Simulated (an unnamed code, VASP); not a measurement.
# What r²SCAN cost for CeCo2B2

The system is a crystal of composition CeCo2B2. A run at the r²SCAN level (5 atoms, 5×5×4 k mesh) finished in 5.8 min in VASP, with 1 MPI rank on an Intel Xeon Platinum 8488C (Sapphire Rapids).

Starting cell: 5 atoms, space group I4/mmm, edges of 3.687, 3.687 and 5.246 Å, angles of 69.4°, 69.4° and 90°, 12.38 Å³ per atom. Relaxation of cell and atoms, computed with the unnamed code. Settings: plane waves to 420 eV with PAW; a 5×5×5 k mesh; no spin polarisation; PBEsol on 1 thread of an Arm Neoverse V2. Result: relaxed volume 11.89 Å³/atom, no gap.

Another cell: 5 atoms, space group I4/mmm, edges of 3.681, 3.681 and 5.454 Å, angles of 70.3°, 70.3° and 90°, 12.99 Å³ per atom. Single point with forces, stress and populations, run with VASP 6.6.1. Settings: plane waves to 520 eV with PAW (B, Ce, Co); a 5×5×4 k mesh; no spin polarisation. r²SCAN took 5.8 min with 1 MPI rank on an Intel Xeon Platinum 8488C (Sapphire Rapids). Result: no gap, pressure −18.5 GPa, largest force 1.910 eV/Å.

The forces show that the atoms are well away from equilibrium. The time of r²SCAN includes a first step with PBE, which took 70 s.

Each step of the r²SCAN run was launched with `mpirun -np 1 vasp_std > vasp.out`.

Times are wall-clock times, each measured once on a shared host, where other jobs can slow it. The unnamed code was a development build of December 2026. Results belong to these settings; their convergence is not shown here.
